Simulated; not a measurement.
# The cost of calculations on C18H14S2

C18H14S2 (SMILES Sc1ccc(-c2ccc(-c3ccc(S)cc3)cc2)cc1) has 34 atoms, and is taken here as neutral and with spin multiplicity 3, which need not be its ground state. A run at the PBE0-D4/def2-TZVP level (716 basis functions) finished in 21 s, on one NVIDIA H100 GPU and 2 threads of an AMD EPYC 7R13 (Zen 3). Every run below took under a minute.

Neighbour distances: C–S 1.77 Å, C–C 1.40 to 1.48 Å, S–H 1.36 Å, C–H 1.10 Å. Single points, computed with an electronic-structure code. Settings: def2-TZVP (716 functions); unrestricted; no search from other starts; density fitting. Hardware for each run: one NVIDIA H100 GPU and 2 threads of an AMD EPYC 7R13 (Zen 3).

| Method | Energy (hartree) | Wall time | Notes |
| --- | --- | --- | --- |
| PBE-D4 | −1489.72501 | 18 s | started from an earlier run |
| PBE0-D4 | −1489.82655 | 21 s |  |

No ratio is drawn from the two times, since the runs differ in settings.

The PBE0-D4 run was launched with `dft run in.yaml --threads 2 --pin off --events-out ev --progress --plain --max-ram 32768MiB --backend cuda --devices 0, --max-vram 18GiB`.

Times are wall-clock times, each measured once on a shared host, where other jobs can slow it. Other jobs may have used the GPU too. The program was a development build of December 2026, and later builds may differ in speed. The results hold for the settings shown, and need not be converged.
